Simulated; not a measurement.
# The cost of calculations on CH6Si3

CH6Si3 (SMILES C[Si]#[Si][SiH3]) has 10 atoms, and is taken here as neutral and with spin multiplicity 1. A run at the r²SCAN-D4/def2-SVP level (98 basis functions) took 4.8 s, on 2 threads of an Intel Xeon at 2.5 GHz (Skylake/Cascade Lake). Every run below took under ten seconds.

Neighbour distances: Si–Si 2.28 to 2.30 Å, Si–C 1.94 Å, Si–H 1.47 to 1.48 Å, C–H 1.09 Å. Single points, run with an electronic-structure code. Each one ran with 2 threads of an Intel Xeon at 2.5 GHz (Skylake/Cascade Lake).

| Method | Basis | Energy (hartree) | Wall time | Notes |
| --- | --- | --- | --- | --- |
| r²SCAN-D4 | def2-SVP (98 functions) | −909.66985 | 4.8 s | no search from other starts |
| HF | STO-3G (38 functions) | −897.58612 | 0.98 s |  |

No ratio is drawn from the two times, since the runs differ in settings.

The r²SCAN-D4/def2-SVP run was launched with `dft run input.yaml --threads 2 --pin off --max-ram 4350MiB --events-out events.jsonl --progress --plain --runs-dir runs`.

Each time is the wall time of a single run on a shared host, where other jobs can slow it. The program was a development build of December 2026, and later builds may differ in speed. Unless noted, its times include a search for a lower state from other starts. Results belong to these settings; their convergence is not shown here.
